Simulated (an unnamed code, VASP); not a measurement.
# The cost of calculations on TlSbS2

The system is a crystal of composition TlSbS2. A relaxation of cell and atoms at the r²SCAN+rVV10 level (8 atoms, 6×6×2 k mesh) finished in 42 min in VASP, with 1 MPI rank on an AMD EPYC (Zen 5).

Starting cell: 8 atoms, space group P6_3/mmc, edges of 3.965, 3.965 and 14.552 Å, angles of 90°, 90° and 120°, 24.76 Å³ per atom. Relaxation of cell and atoms, run with VASP 6.6.1. Settings: plane waves to 550 eV with PAW (S, Sb, Tl_d); a 6×6×2 k mesh; no spin polarisation. r²SCAN+rVV10 took 42 min with 1 MPI rank on an AMD EPYC (Zen 5). Result: relaxed volume 25.38 Å³/atom, gap 0.21 eV.

The time of r²SCAN+rVV10 includes a first relaxation with PBE, which took 8.1 min.

Starting cell: 8 atoms, space group P6_3/mmc, edges of 4.157, 4.157 and 16.337 Å, angles of 90°, 90° and 120°, 30.56 Å³ per atom. Relaxation of cell and atoms, run with the unnamed code. Further output: fields on a grid. Settings: plane waves to 420 eV with PAW; a 6×6×2 k mesh; no spin polarisation; PBEsol. Result: relaxed volume 24.76 Å³/atom, no gap.

Each step of the r²SCAN+rVV10 run was launched with `mpirun -np 1 vasp_std > vasp.out`.

Times are wall-clock times, each measured once on a shared host, where other jobs can slow it. Gaps are read on the k mesh, which can miss the band edges. Results belong to these settings; their convergence is not shown here.
